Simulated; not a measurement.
# C2H3OSi: results and run times by method

C2H3OSi (SMILES [CH2-][Si]#CO) has 7 atoms, and is taken here with a charge of −1 and with spin multiplicity 1. A run at the CCSD(T)/def2-TZVPPD level (213 basis functions) needed 99 s, on 2 threads of an Arm Neoverse V2. Every run below took under five minutes.

Neighbour distances: Si–C 1.78 to 1.94 Å, C–O 1.32 Å, O–H 1.00 Å, C–H 1.09 Å. Single points, run with an electronic-structure code. Settings: def2-TZVPPD (213 functions). Hardware for each run: 2 threads of an Arm Neoverse V2.

| Method | Energy (hartree) | Correlation energy (hartree) | HOMO–LUMO gap (eV) | Wall time | Notes |
| --- | --- | --- | --- | --- | --- |
| PBE-D4 | −442.36520 | – | – | 3.0 s |  |
| r²SCAN-D4 | −442.56913 | – | – | 5.5 s |  |
| B3LYP-D4 | −442.71659 | – | – | 4.5 s |  |
| PBE0-D4 | −442.38440 | – | 3.29 | 3.8 s |  |
| ωB97M-V | −442.60884 | – | – | 14 s |  |
| CCSD(T) | −441.93661 | −0.74539 | – | 99 s | 8 frozen orbitals |

On like hardware and at like settings, r²SCAN-D4 took about 1.8 times as long as PBE-D4, ωB97M-V about 4.5 times and CCSD(T) about 33 times.

The CCSD(T) run was launched with `dft run in.yaml --threads 2 --pin off --events-out ev --progress --plain --max-ram 4352MiB`.

Each time is the wall time of a single run on a host shared with other jobs, which makes it rough. The times of the program are those of a development build of December 2026. Unless noted, its times include a search for a lower state from other starts. Results belong to these settings; their convergence is not shown here.
